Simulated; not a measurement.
# Sr3Ag2 at 2 levels of theory: results, times and hardware

The system is a crystal of composition Sr3Ag2. A relaxation of cell and atoms at the r²SCAN level (15 atoms, 4×4×4 k mesh) took 90 s, on 6 threads of an AMD EPYC 9R14 (Zen 4). Every run below took under five minutes.

Starting cell: 15 atoms, space group R-3, edges of 8.459 Å, angles of 72.1°, 35.54 Å³ per atom. Relaxations of cell and atoms, run with an electronic-structure code. Settings: no spin polarisation.
- PBE (plane waves to 420 eV with PAW; 6×6×6 mesh): 2.5 min on 4 threads of an AMD EPYC 7R43 (Zen 3); relaxed volume 36.07 Å³/atom, no gap
- r²SCAN (plane waves to 500 eV with PAW (an earlier set); 4×4×4 mesh): 90 s on 6 threads of an AMD EPYC 9R14 (Zen 4); relaxed volume 35.76 Å³/atom, no gap

No ratio is drawn from the two times, since the runs differ in hardware and settings.

The r²SCAN run was launched with `dft run input.yaml --threads 6 --pin off --max-ram 14336MiB --backend cpu --events-out ev --progress --plain --runs-dir out`.

Each time is the wall time of a single run on a shared host, where other jobs can slow it. The program was a development build of December 2026, and later builds may differ in speed. The results hold for the settings shown, and need not be converged.
